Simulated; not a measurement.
# What PBE and CCSD(T) cost for CBr

CBr has 2 atoms, and is taken here with a charge of +1 and with spin multiplicity 3, which need not be its ground state. A run at the CCSD(T)/def2-QZVPP level (146 basis functions) needed 55 s, on 1 thread of an Arm Neoverse V2. Every run below took under a minute.

Neighbour distances: C–Br 1.82 Å. Single points, run with an electronic-structure code. Settings: def2-QZVPP (146 functions). Hardware for each run: 1 thread of an Arm Neoverse V2.

| Method | Energy (hartree) | Correlation energy (hartree) | Wall time | Notes |
| --- | --- | --- | --- | --- |
| BLYP | −2611.76286 | – | 13 s | unrestricted |
| PBE | −2611.30356 | – | 12 s | unrestricted |
| B97M-V | −2611.26678 | – | 38 s | unrestricted |
| r²SCAN | −2611.69939 | – | 8.0 s | unrestricted |
| HF | −2609.81871 | – | 16 s | unrestricted |
| B3LYP | −2611.75900 | – | 4.2 s | unrestricted |
| PBE0 | −2611.38460 | – | 3.4 s | unrestricted |
| ωB97M-V | −2611.56714 | – | 13 s | unrestricted |
| B2PLYP | −2611.28605 | – | 8.0 s | 15 frozen orbitals; unrestricted |
| CCSD(T) | −2610.11168 | −0.29956 | 55 s | 15 frozen orbitals; restricted open-shell |

No ratio to PBE is drawn for the higher levels, because of different settings or searches for a lower state. The T1 diagnostic reaches 0.053, so coupled cluster is less dependable here than usual.

The CCSD(T) run was launched with `dft run in.yaml --threads 1 --pin off --events-out ev --progress --plain --max-ram 2393MiB`.

Times are wall-clock times, each measured once on a host shared with other jobs, which makes it rough. The times of the program are those of a development build of December 2026. Unless noted, its times include a search for a lower state from other starts. Results belong to these settings; their convergence is not shown here.
